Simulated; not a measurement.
# How long does r²SCAN take for B3N3?

The system is a sheet of composition B3N3. A relaxation of the atoms at the r²SCAN+rVV10 level (6 atoms, 12×12×1 k mesh) needed 38 s, on 4 threads of an Intel Xeon Platinum 8488C (Sapphire Rapids).

Starting cell: 6 atoms, edges of 2.501, 2.501 and 27.053 Å, angles of 90°, 90° and 120°. Relaxation of the atoms, run with an electronic-structure code. Settings: plane waves to 560 eV with PAW; a 12×12×1 k mesh; no spin polarisation. r²SCAN+rVV10 took 38 s on 4 threads of an Intel Xeon Platinum 8488C (Sapphire Rapids). Result: gap 4.89 eV.

Another structure of this composition, at the start: 6 atoms, edges of 2.507, 2.507 and 27.236 Å, angles of 90°, 90° and 120°. Relaxation of the atoms, run with an electronic-structure code. Settings: plane waves to 560 eV with PAW; a 12×12×1 k mesh; no spin polarisation. PBE-D3(BJ) took 6.3 s on 4 threads of an AMD EPYC 7R43 (Zen 3). Result: gap 4.37 eV.

The r²SCAN+rVV10 run was launched with `dft run input.yaml --threads 4 --pin off --max-ram 8192MiB --backend cpu --events-out ev --progress --plain --runs-dir out`.

Times are wall-clock times, each measured once on a host shared with other jobs, which makes it rough. The times of the program are those of a development build of December 2026. Gaps are read on the k mesh, which can miss the band edges. Results belong to these settings; their convergence is not shown here.
